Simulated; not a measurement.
# BeC23: results and run times by method

The system is a supercell of composition BeC23 with a charge of −1 per cell. A run at the HSE06 level (24 atoms, 1×1×1 shifted k mesh) needed 8.0 s, on one NVIDIA H100 GPU and 4 threads of an AMD EPYC 7R13 (Zen 3). Every run below took under ten seconds.

Cell: 24 atoms, edges of 5.026, 5.026 and 7.539 Å, angles of 60°, 5.61 Å³ per atom. Single points with forces, populations and analysis of states, run with an electronic-structure code. Settings: a 1×1×1 shifted k mesh; spin-polarised; symmetry off.
- r²SCAN (plane waves to 500 eV with PAW): 8.6 s on 4 threads of an AMD EPYC 7R13 (Zen 3); gap 1.24 eV, largest force 0.266 eV/Å, net moment 1.00 μB
- HSE06 (plane waves to 420 eV with PAW): 8.0 s on one NVIDIA H100 GPU and 4 threads of an AMD EPYC 7R13 (Zen 3); largest force 0.237 eV/Å

No cost ratio is given, since the runs differ in hardware and settings. At one k point in this cell, the results of HSE06 may be off.

The HSE06 run was launched with `dft run in.yaml --threads 4 --pin off --max-ram 42750MiB --runs-dir r --events-out ev --progress --plain --backend cuda --devices 0, --max-vram 37GiB`.

Times are wall-clock times, each measured once on a host shared with other jobs, which makes it rough. Other jobs may have used the GPU too. The program was a development build of December 2026, and later builds may differ in speed. With spin, its times can include a search for a lower state. Gaps lie between the cell's highest filled and lowest empty level on the k mesh. The 1×1×1 mesh is coarse, and a denser one would cost more. Results belong to these settings; their convergence is not shown here.
